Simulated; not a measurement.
# Ca3MgO4: results and run times by method

The system is a crystal of composition Ca3MgO4. A run at the HSE06 level (8 atoms, 4×4×4 k mesh) finished in 37 s, on 4 threads of an Arm Neoverse V1. Every run below took under a minute.

Cell: 8 atoms, space group Pm-3m, edges of 4.685 Å, angles of 90°, 12.86 Å³ per atom. Single points with forces, stress and bands on a path, computed with an electronic-structure code. Settings: no spin polarisation. Each one ran with 4 threads of an Arm Neoverse V1.

| Method | Basis | k mesh | Gap (eV) | Pressure (GPa) | Wall time | Notes |
| --- | --- | --- | --- | --- | --- | --- |
| PBE | PAW, 420 eV | 6×6×6 | 3.47 | 2.8 | 3.1 s |  |
| r²SCAN | PAW, 500 eV | 6×6×6 | 4.24 | 0.0 | 5.2 s | also fields on a grid |
| HSE06 | PAW, 420 eV | 4×4×4 | 5.02 | 0.0 | 37 s |  |
| PBE0 | PAW, 420 eV | 4×4×4 | 5.75 | 0.0 | 35 s |  |

No ratio to PBE is drawn for r²SCAN, HSE06 or PBE0, since the runs differ in settings.

Starting cell: 8 atoms, space group Pm-3m, edges of 4.722 Å, angles of 90°, 13.16 Å³ per atom. Relaxation of cell and atoms, run with an electronic-structure code. Further output: fields on a grid. Settings: plane waves to 500 eV with PAW; a 6×6×6 k mesh; no spin polarisation. r²SCAN took 14 s on 4 threads of an Arm Neoverse V1. Result: relaxed volume 12.86 Å³/atom, gap 4.24 eV.

The HSE06 run was launched with `dft run input.yaml --threads 4 --pin off --max-ram 5529MiB --backend cpu --events-out ev --progress --plain --runs-dir out`.

Each time is the wall time of a single run on a shared host, where other jobs can slow it. The program was a development build of December 2026, and later builds may differ in speed. Gaps are read on the k mesh, which can miss the band edges. Results belong to these settings; their convergence is not shown here.
